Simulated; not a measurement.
# C5H11OP: results and run times by method

C5H11OP (SMILES C=CCP(C)(C)=O) has 18 atoms, and is taken here as neutral and with spin multiplicity 1. A run at the CCSD(T)/def2-SVP level (157 basis functions) took 51 s, on 4 threads of an Arm Neoverse V1.

Neighbour distances: P–O 1.50 Å, C–P 1.83 to 1.85 Å, C–C 1.34 to 1.50 Å, C–H 1.09 to 1.10 Å. Single points, run with an electronic-structure code. Each one ran with 4 threads of an Arm Neoverse V1.

| Method | Basis | Energy (hartree) | Correlation energy (hartree) | Wall time | Notes |
| --- | --- | --- | --- | --- | --- |
| MP2 | def2-TZVPP (382 functions) | −612.74314 | −1.24837 | 14 s | 11 frozen orbitals |
| CCSD(T) | def2-SVP (157 functions) | −612.15900 | −1.11683 | 51 s | 11 frozen orbitals |

No ratio is drawn from the two times, since the runs differ in settings.

Another geometry was used too. Neighbour distances: P–O 1.47 Å, C–P 1.83 to 1.85 Å, C–C 1.32 to 1.48 Å, C–H 1.08 to 1.09 Å. Single point, computed with an electronic-structure code. Settings: def2-SVP (157 functions); no search from other starts. r²SCAN-D4 took 2.4 s on 4 threads of an Arm Neoverse V1. Result: energy −613.24377 hartree.

The CCSD(T)/def2-SVP run was launched with `dft run input.yaml --threads 4 --pin off --max-ram 7830MiB --events-out events.jsonl --progress --plain --runs-dir runs`.

Each time is the wall time of a single run on a shared host, where other jobs can slow it. The program was a development build of December 2026, and later builds may differ in speed. Unless noted, its times include a search for a lower state from other starts. Results belong to these settings; their convergence is not shown here.
